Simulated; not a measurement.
The cost of calculations on CuGa15N15

The system is a supercell of composition CuGa15N15. A run at the HSE06 level (31 atoms, 1×1×1 shifted k mesh) took 2.8 min, on 8 threads of an Intel Xeon Platinum 8488C (Sapphire Rapids), building on an earlier run.

Cell: 31 atoms, edges of 6.437, 6.437 and 10.487 Å, angles of 90°, 90° and 120°, 12.14 Å³ per atom. Single points with forces, run with an electronic-structure code. Settings: a 1×1×1 shifted k mesh; spin-polarised; total moment held. Hardware for each run: 8 threads of an Intel Xeon Platinum 8488C (Sapphire Rapids).

Method  Basis                         Gap (eV)  Largest force (eV/Å)  Net moment (μB)  Wall time  Notes
PBE     PAW (an earlier set), 550 eV  0.40      0.023                 1.00             11 s
r²SCAN  PAW (an earlier set), 500 eV  0.63      0.147                 1.00             16 s
HSE06   PAW (an earlier set), 420 eV  1.60      0.195                 1.00             2.8 min    started from an earlier run; also populations, field gradients and analysis of states

No ratio to PBE is drawn for r²SCAN or HSE06, since the runs differ in settings. At one k point in this cell, the results of HSE06 may be off.

The HSE06 run was launched with:
    dft run input.yaml --threads 8 --pin off --max-ram 18841MiB --backend cpu --events-out ev --progress --plain --runs-dir out

Each time is the wall time of a single run on a host shared with other jobs, which makes it rough. The times of the program are those of a development build of December 2026. With spin, its times can include a search for a lower state. Gaps lie between the cell's highest filled and lowest empty level on the k mesh. The 1×1×1 mesh is coarse, and a denser one would cost more. The results hold for the settings shown, and need not be converged.
